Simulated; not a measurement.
CH6N2O2Si at 8 levels of theory: results, times and hardware

CH6N2O2Si has 12 atoms, and is taken here as neutral and with spin multiplicity 1. A run at the CCSD(T)/def2-TZVPP level (281 basis functions) finished in 6.2 min, on 4 threads of an Arm Neoverse V1. Every run below took under ten minutes.

Neighbour distances include: Si–N 1.83 to 1.98 Å, C–O 1.23 to 1.35 Å, C–N 1.34 Å, Si–H 1.53 Å. Single points, computed with an electronic-structure code. Each one ran with 4 threads of an Arm Neoverse V1.

Method     Basis                       Energy (hartree)  Correlation energy (hartree)  HOMO–LUMO gap (eV)  Dipole (D)  Wall time  Notes
PBE-D4     def2-TZVPP (281 functions)  −590.87914        –                             3.47                3.26        3.1 s      also forces
r²SCAN-D4  def2-TZVPP (281 functions)  −591.17198        –                             4.03                3.35        6.0 s      also forces
B3LYP-D4   def2-TZVPP (281 functions)  −591.39040        –                             4.91                3.23        6.0 s      also forces
PBE0-D4    def2-TZVPP (281 functions)  −590.90718        –                             5.34                –           3.9 s
ωB97X-V    def2-TZVPP (281 functions)  −591.20576        –                             9.53                –           10 s
B2PLYP     def2-TZVPP (281 functions)  −591.01539        –                             –                   –           7.5 s      10 frozen orbitals
MP2        def2-QZVPP (535 functions)  −590.38543        −1.25843                      –                   –           35 s       10 frozen orbitals
CCSD(T)    def2-TZVPP (281 functions)  −590.35461        −1.24993                      –                   –           6.2 min    10 frozen orbitals

On like hardware and at like settings, r²SCAN-D4/def2-TZVPP took about 1.9 times as long as PBE-D4/def2-TZVPP, and B3LYP-D4/def2-TZVPP about 1.9 times. No ratio to PBE-D4/def2-TZVPP is drawn for the other higher levels, since the runs differ in settings.

The CCSD(T)/def2-TZVPP run was launched with:
    dft run in.yaml --threads 4 --pin off --events-out ev --progress --plain --max-ram 10444MiB

Each time is the wall time of a single run on a shared host, where other jobs can slow it. The program was a development build of December 2026, and later builds may differ in speed. Unless noted, its times include a search for a lower state from other starts. The results hold for the settings shown, and need not be converged.
